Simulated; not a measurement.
# The cost of calculations on CH2AlFSi

CH2AlFSi (SMILES F[Si]#[C][AlH2]) has 6 atoms, and is taken here as neutral and with spin multiplicity 1. A run at the CCSD(T)/def2-TZVPP level (174 basis functions) needed 35 s, on 2 threads of an Arm Neoverse V1. Every run below took under a minute.

Neighbour distances: Si–F 1.59 Å, Si–C 1.67 Å, Al–C 1.91 Å, Al–H 1.58 to 1.59 Å. Single points, computed with an electronic-structure code. Settings: def2-TZVPP (174 functions). Each run used 2 threads of an Arm Neoverse V1.

| Method | Energy (hartree) | Correlation energy (hartree) | HOMO–LUMO gap (eV) | Wall time | Notes |
| --- | --- | --- | --- | --- | --- |
| PBE-D4 | −670.63318 | – | – | 1.9 s |  |
| r²SCAN-D4 | −670.93957 | – | – | 4.4 s |  |
| B3LYP-D4 | −671.11039 | – | – | 2.9 s |  |
| PBE0-D4 | −670.67313 | – | 3.53 | 2.6 s |  |
| ωB97M-V | −670.97864 | – | – | 9.5 s |  |
| CCSD(T) | −669.94542 | −0.64861 | – | 35 s | 12 frozen orbitals |

On like hardware and at like settings, r²SCAN-D4 took about 2.4 times as long as PBE-D4, ωB97M-V about 5.1 times and CCSD(T) about 19 times.

The CCSD(T) run was launched with `dft run in.yaml --threads 2 --pin off --events-out ev --progress --plain --max-ram 4352MiB`.

Times are wall-clock times, each measured once on a host shared with other jobs, which makes it rough. The program was a development build of December 2026, and later builds may differ in speed. Unless noted, its times include a search for a lower state from other starts. The results hold for the settings shown, and need not be converged.
